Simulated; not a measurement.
# The cost of calculations on CH2NS

CH2NS has 5 atoms, and is taken here with a charge of +1 and with spin multiplicity 1. A run at the CCSD(T)/def2-TZVPP level (132 basis functions) took 3.6 s, on 2 threads of an Arm Neoverse V2.

Neighbour distances: N–S 1.65 Å, C–N 1.14 Å, S–H 1.35 Å, C–H 1.08 Å. Single points, computed with an electronic-structure code. Settings: def2-TZVPP (132 functions). Each run used 2 threads of an Arm Neoverse V2.
- PBE-D4: 0.80 s; energy −491.66690 hartree
- r²SCAN-D4: 1.8 s; energy −491.86114 hartree
- B3LYP-D4: 1.2 s; energy −491.96759 hartree
- PBE0-D4: 1.0 s; energy −491.69375 hartree, HOMO–LUMO gap 6.28 eV
- ωB97M-V: 3.5 s; energy −491.89019 hartree
- CCSD(T) (7 frozen orbitals): 3.6 s; energy −491.28323 hartree, correlation energy −0.55226 hartree

At the same numerical settings on the same kind of machine, ωB97M-V took about 1.9 times as long as r²SCAN-D4, and CCSD(T) about 2.0 times.

The CCSD(T) run was launched with `dft run in.yaml --threads 2 --pin off --events-out ev --progress --plain --max-ram 4352MiB`.

Times are wall-clock times, each measured once on a shared host, where other jobs can slow it. The program was a development build of December 2026, and later builds may differ in speed. Unless noted, its times include a search for a lower state from other starts. The results hold for the settings shown, and need not be converged.
